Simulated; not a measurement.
C3H3Si at 6 levels of theory: results, times and hardware

C3H3Si has 7 atoms, and is taken here with a charge of −1 and with spin multiplicity 1. A run at the CCSD(T)/def2-TZVPPD level (210 basis functions) needed 25 s, on 2 threads of an Intel Xeon 6975P-C (Granite Rapids). Every run below took under a minute.

Neighbour distances: Si–C 1.72 to 1.75 Å, C–C 1.25 Å, Si–H 1.49 Å, C–H 1.08 to 1.09 Å. Single points, run with an electronic-structure code. Settings: def2-TZVPPD (210 functions). Hardware for each run: 2 threads of an Intel Xeon 6975P-C (Granite Rapids).

Method     Energy (hartree)  Correlation energy (hartree)  HOMO–LUMO gap (eV)  Wall time  Notes
PBE-D4     −405.27513        –                             –                   1.2 s
r²SCAN-D4  −405.47541        –                             –                   2.0 s
B3LYP-D4   −405.61186        –                             –                   1.8 s
PBE0-D4    −405.30456        –                             4.92                1.6 s
ωB97M-V    −405.50640        –                             –                   4.5 s
CCSD(T)    −404.86897        −0.64763                      –                   25 s       8 frozen orbitals

At the same numerical settings on the same kind of machine, r²SCAN-D4 took about 1.6 times as long as PBE-D4, ωB97M-V about 3.6 times and CCSD(T) about 20 times.

The CCSD(T) run was launched with:
    dft run in.yaml --threads 2 --pin off --events-out ev --progress --plain --max-ram 4352MiB

Times are wall-clock times, each measured once on a shared host, where other jobs can slow it. The program was a development build of December 2026, and later builds may differ in speed. Unless noted, its times include a search for a lower state from other starts. The results hold for the settings shown, and need not be converged.
